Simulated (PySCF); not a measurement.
# What M06-L and B3LYP cost for ReO2Cl2

ReO2Cl2 has 5 atoms, and is taken here as neutral and with spin multiplicity 2. A run at the B3LYP level (96 basis functions) finished in 6.6 s in PySCF, on 2 threads of an Arm Neoverse V1, building on an earlier run. Every run below took under a minute.

Neighbour distances: Re–Cl 2.29 Å, Re–O 1.71 Å. Single points with forces, run with PySCF 2.14.0. Settings: Re def2-SVP with ECP60, O def2-SVP, Cl def2-SVP (96 functions); unrestricted; density fitting; started from an earlier run. Each run used 2 threads of an Arm Neoverse V1.

| Method | Energy (hartree) | Dipole (D) | Wall time |
| --- | --- | --- | --- |
| M06-L | −1148.91096 | 0.29 | 9.3 s |
| B3LYP | −1148.91585 | 0.67 | 6.6 s |
| PBE0 | −1148.38838 | 0.54 | 6.6 s |
| TPSSh | −1148.89388 | 0.46 | 10 s |

No ratio to M06-L is drawn for B3LYP, PBE0 or TPSSh, because of a start from an earlier run.

The B3LYP run was launched with `OMP_NUM_THREADS=2 python run.py`.

Times are wall-clock times, each measured once on a host shared with other jobs, which makes it rough. The results hold for the settings shown, and need not be converged.
